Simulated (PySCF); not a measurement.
# The cost of calculations on BH3O2

The system is BH3O2 in a periodic box. A run at the G₀W₀@PBE0 level (6 atoms, 1×1×1 k mesh) took 12 s in PySCF, on 2 threads of an Intel Xeon at 2.7 GHz, building on an earlier run. Every run below took under a minute.

Cell: 6 atoms, edges of 12.000, 11.000 and 12.000 Å, angles of 90°. Single points, computed with PySCF 2.14.0. Settings: Gaussian basis def2-svp (all-electron); a 1×1×1 k mesh; no spin polarisation; integrals read from an earlier run. Hardware for each run: 2 threads of an Intel Xeon at 2.7 GHz.
- RPA@PBE (3 frozen bands; time includes a second solve with a finite-size correction): 15 s; correlation energy −3.175 eV/atom
- G₀W₀@PBE0 (3 frozen bands): 12 s; gap 15.00 eV

No cost ratio is given, because of a start from an earlier run. The 15.00 eV of G₀W₀@PBE0 is a quasiparticle gap; its starting point has 10.17 eV.

The G₀W₀@PBE0 run was launched with `OMP_NUM_THREADS=2 python -u run.py > log`.

Each time is the wall time of a single run on a shared host, where other jobs can slow it. Gaps lie between the cell's highest filled and lowest empty level on the k mesh. The results hold for the settings shown, and need not be converged.
